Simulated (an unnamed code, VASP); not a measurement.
The cost of calculations on Pd18

The system is an interface cell of composition Pd18. A relaxation of the atoms and part of the cell at the r²SCAN+rVV10 level (18 atoms, 7×5×4 k mesh) took 7.8 min in the unnamed code, on 4 threads of an Intel Xeon 6975P-C (Granite Rapids).

Starting cell: 18 atoms, edges of 3.892, 6.154 and 12.789 Å, angles of 90°. Relaxation of the atoms and part of the cell, run with the unnamed code. Settings: plane waves to 500 eV with PAW (an earlier set); a 7×5×4 k mesh; no spin polarisation. r²SCAN+rVV10 took 7.8 min on 4 threads of an Intel Xeon 6975P-C (Granite Rapids). Result: no gap.

Another structure of this composition: 18 atoms, edges of 3.942, 6.233 and 11.919 Å, angles of 90°. Single point with forces and stress, computed with VASP 6.6.1. Settings: plane waves to 400 eV with PAW (Pd); a 10×6×5 k mesh; no spin polarisation; PBE-D3(BJ). Result: no gap, largest force 0.015 eV/Å.

The r²SCAN+rVV10 run was launched with:
    dft run input.yaml --threads 4 --pin off --max-ram 10240MiB --backend cpu --events-out ev --progress --plain --runs-dir out

Times are wall-clock times, each measured once on a host shared with other jobs, which makes it rough. The times of the unnamed code are those of a development build of December 2026. The results hold for the settings shown, and need not be converged.
